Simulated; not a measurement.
# What r²SCAN50 and ωB97 cost for C2H7FSn

C2H7FSn has 11 atoms, and is taken here with a charge of +1 and with spin multiplicity 2. A run at the ωB97/def2-TZVPD level (233 basis functions) finished in 9.5 s, on 4 threads of an AMD EPYC 9R45 (Zen 5). Every run below took under ten seconds.

Neighbour distances include: Sn–C 2.15 Å, C–F 1.39 Å, C–C 1.50 Å, Sn–H 1.71 Å. Single points, computed with an electronic-structure code. Settings: unrestricted; core potential. Hardware for each run: 4 threads of an AMD EPYC 9R45 (Zen 5).
- r²SCAN50-D4 (def2-mTZVP, 114 functions): 2.8 s; energy −394.09238 hartree
- ωB97 (def2-TZVPD, 233 functions; also forces): 9.5 s; energy −394.23079 hartree

No ratio is drawn from the two times, since the runs differ in settings.

The ωB97/def2-TZVPD run was launched with `dft run in.yaml --threads 4 --pin off --events-out ev --progress --plain --max-ram 10444MiB`.

Times are wall-clock times, each measured once on a host shared with other jobs, which makes it rough. The program was a development build of December 2026, and later builds may differ in speed. Unless noted, its times include a search for a lower state from other starts. The results hold for the settings shown, and need not be converged.
